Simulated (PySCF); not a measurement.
What PW91 and PBE0 cost for C5H6FNSi2

C5H6FNSi2 (SMILES N#CC1=C(F)[SiH2]C=C[SiH2]1) has 15 atoms, and is taken here as neutral and with spin multiplicity 1. An NMR calculation at the PBE0/pcSseg-1 level (197 basis functions) took 27 s in PySCF, on 1 thread of an Intel Xeon 6975P-C (Granite Rapids). Every run below took under five minutes.

Neighbour distances include: Si–C 1.88 to 1.90 Å, C–F 1.36 Å, C–N 1.15 Å, C–C 1.33 to 1.40 Å. NMR calculations, computed with PySCF 2.14.0 (with in-house routines). Settings: density fitting.

Method   Basis                     Mean C shielding (ppm)  Mean H shielding (ppm)  HOMO–LUMO gap (eV)  Wall time  Hardware                                       Notes
PW91     pcseg-1 (164 functions)   52.9                    26.09                   4.19                1.8 min    1 thread, Intel Xeon at 2.5 GHz
LC-ωPBE  cc-pVDZ (164 functions)   63.6                    26.32                   10.99               30 s       1 thread, Intel Xeon 6975P-C (Granite Rapids)
PBE0     pcSseg-1 (197 functions)  43.0                    26.05                   6.21                27 s       1 thread, Intel Xeon 6975P-C (Granite Rapids)  also field gradients and fields on a grid

No ratio to PW91/pcseg-1 is drawn for LC-ωPBE/cc-pVDZ or PBE0/pcSseg-1, since the runs differ in hardware and settings.

Times are wall-clock times, each measured once on a host shared with other jobs, which makes it rough. Results belong to these settings; their convergence is not shown here.
